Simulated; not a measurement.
# C38H76O19: results and run times by method

C38H76O19 (SMILES C1COCCOCCOCCOCCOCCOCCOCCOCCOCCOCCOCCOCCOCCOCCOCCOCCOCCOCCO1) has 133 atoms, and is taken here as neutral and with spin multiplicity 1. A run at the MP2/def2-SVP level (1178 basis functions) finished in 20 s, on one NVIDIA H100 GPU and 11 threads of an AMD EPYC 7R13 (Zen 3), building on an earlier run.

Neighbour distances: C–O 1.40 to 1.41 Å, C–C 1.51 to 1.53 Å, C–H 1.10 to 1.11 Å. Single points, computed with an electronic-structure code. Settings: no search from other starts. Hardware for each run: one NVIDIA H100 GPU and 11 threads of an AMD EPYC 7R13 (Zen 3).

| Method | Basis | Energy (hartree) | Correlation energy (hartree) | HOMO–LUMO gap (eV) | Dipole (D) | Wall time | Notes |
| --- | --- | --- | --- | --- | --- | --- | --- |
| BLYP-D4 | def2-TZVP (2223 functions) | −2923.07242 | – | 5.47 | – | 9.5 s | density fitting; started from an earlier run |
| PBE-D4 | def2-TZVP (2223 functions) | −2920.47392 | – | 5.51 | 1.83 | 12 s | density fitting; started from an earlier run; also forces |
| r²SCAN-D4 | def2-TZVP (2223 functions) | −2922.31886 | – | 6.35 | 1.89 | 13 s | density fitting; started from an earlier run; also forces |
| HF | 6-31G* (950 functions) | −2905.29553 | – | – | – | 4.5 s | density fitting |
| B3LYP-D4 | 6-31G (665 functions) | −2921.97812 | – | 8.01 | – | 4.2 s | density fitting |
| PBE0-D4 | def2-TZVP (2223 functions) | −2920.67686 | – | 7.85 | – | 15 s | density fitting; started from an earlier run |
| MP2 | def2-SVP (1178 functions) | −2911.89172 | −8.74682 | – | – | 20 s | 57 frozen orbitals; started from an earlier run |

No ratio to PBE-D4/def2-TZVP is drawn for the higher levels, because of different settings or a start from an earlier run.

The MP2/def2-SVP run was launched with `dft run in.yaml --threads 11 --pin off --events-out ev --progress --plain --max-ram 120832MiB --backend cuda --devices 0, --max-vram 75GiB`.

Each time is the wall time of a single run on a shared host, where other jobs can slow it. The program was a development build of December 2026, and later builds may differ in speed. Results belong to these settings; their convergence is not shown here.
